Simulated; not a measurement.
# How long does CCSD(T) take for C3H7ClMgO?

C3H7ClMgO (SMILES CC(C)[O][Mg][Cl]) has 13 atoms, and is taken here as neutral and with spin multiplicity 1. A run at the CCSD(T)/def2-TZVPP level (296 basis functions) took 20 min, on 4 threads of an Arm Neoverse V1.

Neighbour distances include: Mg–Cl 2.18 Å, Mg–O 1.75 Å, C–O 1.39 Å, C–C 1.52 Å. Single points, run with an electronic-structure code. Each one ran with 4 threads of an Arm Neoverse V1.

| Method | Basis | Energy (hartree) | Correlation energy (hartree) | HOMO–LUMO gap (eV) | Dipole (D) | Wall time | Notes |
| --- | --- | --- | --- | --- | --- | --- | --- |
| LDA | def2-TZVPP (296 functions) | −850.14758 | – | 3.78 | – | 2.0 s |  |
| BLYP-D4 | def2-TZVPP (296 functions) | −854.18560 | – | 3.79 | – | 3.3 s |  |
| B97M-V | def2-TZVPP (296 functions) | −854.06375 | – | 4.27 | – | 15 s |  |
| r²SCAN-D4 | def2-TZVPP (296 functions) | −854.08229 | – | 4.60 | 1.78 | 7.5 s | also forces |
| HSE06-D4 | def2-TZVPP (296 functions) | −853.74314 | – | 5.26 | – | 5.5 s |  |
| PBE0-D4 | def2-TZVPP (296 functions) | −853.76788 | – | 6.03 | – | 4.8 s |  |
| r²SCANh-D4 | def2-TZVPP (296 functions) | −854.07044 | – | 5.36 | – | 8.0 s |  |
| PBE-QIDH | def2-TZVPP (296 functions) | −853.62126 | – | – | – | 9.0 s | 10 frozen orbitals |
| MP2 | def2-QZVPP (571 functions) | −853.15992 | −1.26072 | – | – | 38 s | 10 frozen orbitals |
| RPA@PBE | def2-TZVPP (296 functions) | −853.65346 | −1.84498 | – | – | 10 s | 10 frozen orbitals |
| CCSD(T) | def2-TZVPP (296 functions) | −853.10977 | −1.24268 | – | – | 20 min | 10 frozen orbitals |

On like hardware and at like settings, PBE-QIDH/def2-TZVPP took about 4.5 times as long as LDA/def2-TZVPP, RPA@PBE/def2-TZVPP about 5.0 times and CCSD(T)/def2-TZVPP about 600 times. No ratio to LDA/def2-TZVPP is drawn for r²SCAN-D4/def2-TZVPP or MP2/def2-QZVPP, since the runs differ in settings.

The CCSD(T)/def2-TZVPP run was launched with `dft run in.yaml --threads 4 --pin off --events-out ev --progress --plain --max-ram 11315MiB`.

Each time is the wall time of a single run on a shared host, where other jobs can slow it. The times of the program are those of a development build of December 2026. Unless noted, its times include a search for a lower state from other starts. Results belong to these settings; their convergence is not shown here.
